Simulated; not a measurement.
# Timings for C5H8CuNS: PBE, CCSD(T) and more

C5H8CuNS has 16 atoms, and is taken here as neutral and with spin multiplicity 1. A run at the CCSD(T)/def2-SVP level (173 basis functions) needed 77 s, on 4 threads of an Arm Neoverse V2, building on an earlier run. Every run below took under five minutes.

Neighbour distances include: Cu–S 2.22 Å, Cu–C 1.84 Å, C–S 1.86 to 1.88 Å, C–N 1.18 Å. Single points, run with an electronic-structure code. Settings: no search from other starts. Each run used 4 threads of an Arm Neoverse V2.

| Method | Basis | Energy (hartree) | Correlation energy (hartree) | HOMO–LUMO gap (eV) | Dipole (D) | Wall time | Notes |
| --- | --- | --- | --- | --- | --- | --- | --- |
| PBE-D4 | def2-TZVP (316 functions) | −2288.23718 | – | 3.83 | – | 4.6 s | started from an earlier run |
| r²SCAN-D4 | def2-TZVP (316 functions) | −2288.77470 | – | 4.12 | 10.72 | 11 s | started from an earlier run; also forces |
| HF | 6-31G (110 functions) | −2284.46393 | – | 12.03 | – | 0.90 s |  |
| BHLYP-D4 | def2-TZVP (316 functions) | −2288.74244 | – | 8.64 | – | 9.0 s | started from an earlier run |
| HSE06-D4 | def2-TZVP (316 functions) | −2288.25543 | – | 5.40 | – | 9.0 s | started from an earlier run |
| PBE0-D4 | def2-TZVP (316 functions) | −2288.28112 | – | 6.20 | – | 8.5 s | started from an earlier run |
| MP2 | def2-TZVP (316 functions) | −2286.66885 | −1.63935 | – | – | 9.0 s | 20 frozen orbitals; started from an earlier run |
| RPA@PBE | def2-TZVP (316 functions) | −2287.36700 | −2.45881 | – | – | 14 s | 20 frozen orbitals; started from an earlier run |
| CCSD(T) | def2-SVP (173 functions) | −2285.76929 | −1.38455 | – | – | 77 s | 20 frozen orbitals; started from an earlier run |

No ratio to PBE-D4/def2-TZVP is drawn for the higher levels, because of different settings or a start from an earlier run.

The CCSD(T)/def2-SVP run was launched with `dft run in.yaml --threads 4 --pin off --events-out ev --progress --plain --max-ram 4787MiB`.

Each time is the wall time of a single run on a host shared with other jobs, which makes it rough. The program was a development build of December 2026, and later builds may differ in speed. Results belong to these settings; their convergence is not shown here.
